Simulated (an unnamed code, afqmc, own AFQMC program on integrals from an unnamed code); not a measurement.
# HBrCl: results and run times by method

HBrCl has 3 atoms, and is taken here as neutral and with spin multiplicity 2. A run at the CCSDT(Q)/cc-pVTZ level (91 basis functions) finished in 30 s in the unnamed code, on one NVIDIA H100 GPU and 2 threads of an AMD EPYC 7R13 (Zen 3).

Neighbour distances: Br–H 1.42 Å. No bond of normal length joins HBr and Cl, which come within 1.76 Å. The geometry need not be a minimum. Single points, run with the unnamed code.

| Method | Basis | Energy (hartree) | Correlation energy (hartree) | Wall time | Hardware | Notes |
| --- | --- | --- | --- | --- | --- | --- |
| PBE | cc-pVTZ (91 functions) | −3034.38524 | – | 12 s | 1 thread, AMD EPYC 7R13 (Zen 3) | unrestricted |
| revPBE | cc-pVTZ (91 functions) | −3034.65807 | – | 13 s | 1 thread, AMD EPYC 7R13 (Zen 3) | unrestricted |
| r²SCAN | cc-pVTZ (91 functions) | −3034.91056 | – | 42 s | 1 thread, AMD EPYC 7R13 (Zen 3) | unrestricted |
| HF | cc-pVTZ (91 functions) | −3032.51092 | – | 5.0 s | 1 thread, AMD EPYC 7R13 (Zen 3) | unrestricted |
| B3LYP | cc-pVTZ (91 functions) | −3035.00677 | – | 12 s | 1 thread, AMD EPYC 7R13 (Zen 3) | unrestricted |
| PBE0 | cc-pVTZ (91 functions) | −3034.50741 | – | 9.0 s | 1 thread, AMD EPYC 7R13 (Zen 3) | unrestricted |
| ωB97M-V | cc-pVTZ (91 functions) | −3034.78277 | – | 16 s | 1 thread, AMD EPYC 7R13 (Zen 3) | unrestricted |
| B2PLYP | cc-pVTZ (91 functions) | −3034.40850 | – | 17 s | 1 thread, AMD EPYC 7R13 (Zen 3) | 19 frozen orbitals; unrestricted |
| MP2 | cc-pVDZ (50 functions) | −3032.66400 | −0.25217 | 7.5 s | 1 thread, Intel Xeon 6975P-C (Granite Rapids) | 19 frozen orbitals; restricted open-shell; density fitting; also forces |
| RPA@PBE | cc-pVTZ (91 functions) | −3033.09226 | −0.64929 | 18 s | 1 thread, AMD EPYC 7R13 (Zen 3) | 19 frozen orbitals; unrestricted |
| MRCISD+Q(3,3) | cc-pVTZ (91 functions) | −3032.90185 | – | 6.5 s | 1 × NVIDIA H100 + 2 threads, AMD EPYC 7R13 (Zen 3) | frozen core; restricted open-shell |
| CCSD(T) | cc-pVTZ (91 functions) | −3032.90969 | −0.39877 | 33 s | 1 thread, AMD EPYC 7R13 (Zen 3) | 19 frozen orbitals; unrestricted |
| CCSD(T) | def2-QZVPP (189 functions) | −3032.95646 | −0.43839 | 28 s | 1 × NVIDIA H100 + 1 thread, AMD EPYC 7R13 (Zen 3) | 19 frozen orbitals; unrestricted |
| CCSDT | cc-pVDZ (50 functions) | −3032.69943 | −0.28753 | 11 s | 1 thread, Intel Xeon 6975P-C (Granite Rapids) | 19 frozen orbitals; restricted open-shell |
| CCSDT(Q) | cc-pVTZ (91 functions) | −3032.91143 | −0.40050 | 30 s | 1 × NVIDIA H100 + 2 threads, AMD EPYC 7R13 (Zen 3) | 19 frozen orbitals; unrestricted |

No ratio to PBE/cc-pVTZ is drawn for the higher levels, because of different hardware or settings or searches for a lower state. CCSDT(Q)/cc-pVTZ lies 1.74 millihartree below CCSD(T)/cc-pVTZ.

The geometry is the same as above. Single point, run with afqmc (an in-house AFQMC program). Settings: cc-pVTZ (91 functions); unrestricted; 15 correlated electrons; integrals made beforehand. AFQMC/CISD (phaseless, with the CISD trial state; statistical error 0.20 millihartree) result: energy −3032.91054 hartree.

The CCSDT(Q)/cc-pVTZ run was launched with `dft run in.yaml --threads 2 --pin off --events-out ev --progress --plain --max-ram 16896MiB --backend cuda --devices 0, --max-vram 18GiB`.

Each time is the wall time of a single run on a host shared with other jobs, which makes it rough. Other jobs may have used the GPU too. The unnamed code was a development build of December 2026, and later builds may differ in speed. Unless noted, its times include a search for a lower state from other starts. The results hold for the settings shown, and need not be converged.
